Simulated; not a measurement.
The cost of calculations on MnSn2

The system is a crystal of composition MnSn2. A relaxation of cell and atoms at the r²SCAN level (6 atoms, 4×4×4 k mesh) took 3.6 min, on 1 thread of an Arm Neoverse V2. Every run below took under ten minutes.

Starting cell: 6 atoms, space group I4/mcm, edges of 5.426 Å, angles of 104.5°, 104.5° and 120°, 19.97 Å³ per atom. Relaxations of cell and atoms, computed with an electronic-structure code. Further output: populations. Settings: spin-polarised.

Method  Basis        k mesh    Relaxed volume (Å³/atom)  Gap (eV)  Net moment (μB)  Wall time  Hardware
PBE     PAW, 420 eV  10×10×10  19.91                     none      4.54             9.6 min    1 thread, Intel Xeon Platinum 8259CL (Cascade Lake)
PBEsol  PAW, 420 eV  8×8×8     18.76                     none      4.11             5.3 min    1 thread, Intel Xeon Platinum 8259CL (Cascade Lake)
r²SCAN  PAW, 500 eV  4×4×4     21.34                     none      6.74             3.6 min    1 thread, Arm Neoverse V2

No ratio to PBE is drawn for r²SCAN, since the runs differ in hardware and settings.

The r²SCAN run was launched with:
    dft run input.yaml --threads 1 --pin off --max-ram 3072MiB --backend cpu --events-out ev --progress --plain --runs-dir out

Each time is the wall time of a single run on a shared host, where other jobs can slow it. The times of the program are those of a development build of December 2026. With spin, its times can include a search for a lower state. Some runs may not have reached the lowest state. Results belong to these settings; their convergence is not shown here.
